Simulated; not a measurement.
# How long does MP2 take for MnN4H12F2?

MnN4H12F2 has 19 atoms, and is taken here as neutral and with spin multiplicity 4, which need not be its ground state. A run at the MP2/def2-TZVP level (303 basis functions) needed 26 s, on 4 threads of an Intel Xeon Platinum 8375C (Ice Lake), building on an earlier run. Every run below took under a minute.

Neighbour distances: Mn–F 2.24 Å, Mn–N 2.07 Å, N–H 1.03 to 1.07 Å. Single points, run with an electronic-structure code. Settings: unrestricted; no search from other starts; started from an earlier run. Each one ran with 4 threads of an Intel Xeon Platinum 8375C (Ice Lake).

| Method | Basis | Energy (hartree) | Correlation energy (hartree) | Wall time | Notes |
| --- | --- | --- | --- | --- | --- |
| PBE-D4 | def2-TZVP (303 functions) | −1576.55075 | – | 8.5 s |  |
| r²SCAN-D4 | def2-TZVP (303 functions) | −1577.00988 | – | 27 s |  |
| HF | STO-3G (60 functions) | −1555.49523 | – | 1.8 s |  |
| BHLYP-D4 | def2-TZVP (303 functions) | −1576.99459 | – | 35 s |  |
| PBE0-D4 | def2-TZVP (303 functions) | −1576.57183 | – | 32 s |  |
| B2PLYP | def2-TZVP (303 functions) | −1576.72572 | – | 29 s | 11 frozen orbitals |
| MP2 | def2-TZVP (303 functions) | −1575.56680 | −1.85516 | 26 s | 11 frozen orbitals |

No ratio to PBE-D4/def2-TZVP is drawn for the higher levels, because of a start from an earlier run. ⟨S²⟩ of the unrestricted determinant reaches 4.68, against 3.75 for a pure spin state.

The MP2/def2-TZVP run was launched with `dft run in.yaml --threads 4 --pin off --events-out ev --progress --plain --max-ram 9574MiB`.

Times are wall-clock times, each measured once on a shared host, where other jobs can slow it. The times of the program are those of a development build of December 2026. Results belong to these settings; their convergence is not shown here.
